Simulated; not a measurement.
The cost of calculations on CH4AlGaO

CH4AlGaO has 8 atoms, and is taken here as neutral and with spin multiplicity 1. A run at the CCSD(T)/def2-SVP level (98 basis functions) finished in 5.4 s, on 2 threads of an Arm Neoverse V2. Every run below took under ten seconds.

Neighbour distances include: Ga–O 1.86 Å, Al–O 1.93 Å, Al–C 1.95 Å, C–O 1.50 Å. Single points, run with an electronic-structure code. Each one ran with 2 threads of an Arm Neoverse V2.

Method   Basis                       Energy (hartree)  Correlation energy (hartree)  HOMO–LUMO gap (eV)  Dipole (D)  Wall time  Notes
PBE0     def2-TZVPD (210 functions)  −2282.58170       –                             4.69                4.03        8.1 s      also forces
MP2      def2-TZVPP (208 functions)  −2280.98780       −0.69292                      –                   –           3.9 s      16 frozen orbitals
CCSD(T)  def2-SVP (98 functions)     −2280.45540       −0.62923                      –                   –           5.4 s      16 frozen orbitals

No ratio to PBE0/def2-TZVPD is drawn for MP2/def2-TZVPP or CCSD(T)/def2-SVP, since the runs differ in settings.

Another geometry was used too. Neighbour distances include: Ga–O 1.91 Å, Al–O 1.81 Å, Al–C 2.00 Å, C–O 1.54 Å. Single point, run with an electronic-structure code. Settings: def2-SVP (98 functions); no search from other starts. r²SCAN-D4 took 1.8 s on 2 threads of an Arm Neoverse V2. Result: energy −2282.51437 hartree.

The CCSD(T)/def2-SVP run was launched with:
    dft run input.yaml --threads 2 --pin off --max-ram 4350MiB --events-out events.jsonl --progress --plain --runs-dir runs

Each time is the wall time of a single run on a host shared with other jobs, which makes it rough. The program was a development build of December 2026, and later builds may differ in speed. Unless noted, its times include a search for a lower state from other starts. The results hold for the settings shown, and need not be converged.
